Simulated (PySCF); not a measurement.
# Timings for C3H3NSe: PBE, B3LYP and more

C3H3NSe (SMILES c1c[se]cn1) has 8 atoms, and is taken here as neutral and with spin multiplicity 1. An NMR calculation at the B3LYP/pcSseg-2 level (249 basis functions) needed 24 s in PySCF, on 1 thread of an Arm Neoverse V1. Every run below took under a minute.

Neighbour distances: C–Se 1.85 to 1.87 Å, C–N 1.29 to 1.37 Å, C–C 1.37 Å, C–H 1.09 Å. NMR calculations, computed with PySCF 2.14.0 (with in-house routines). Settings: pcSseg-2 (249 functions); density fitting. Each one ran with 1 thread of an Arm Neoverse V1.

| Method | Mean C shielding (ppm) | Mean H shielding (ppm) | HOMO–LUMO gap (eV) | Wall time |
| --- | --- | --- | --- | --- |
| LDA | 24.2 | 22.44 | 4.26 | 31 s |
| PBE | 28.8 | 22.89 | 4.27 | 35 s |
| B3LYP | 24.3 | 23.07 | 5.74 | 24 s |
| B97-2 | 32.3 | 23.02 | 5.86 | 25 s |
| PBE0 | 30.0 | 22.86 | 6.15 | 24 s |

With matching settings and hardware, PBE0 took about 0.67 times as long as PBE. A ratio under one can come from fewer iterations or a quieter host.

Each time is the wall time of a single run on a shared host, where other jobs can slow it. Results belong to these settings; their convergence is not shown here.
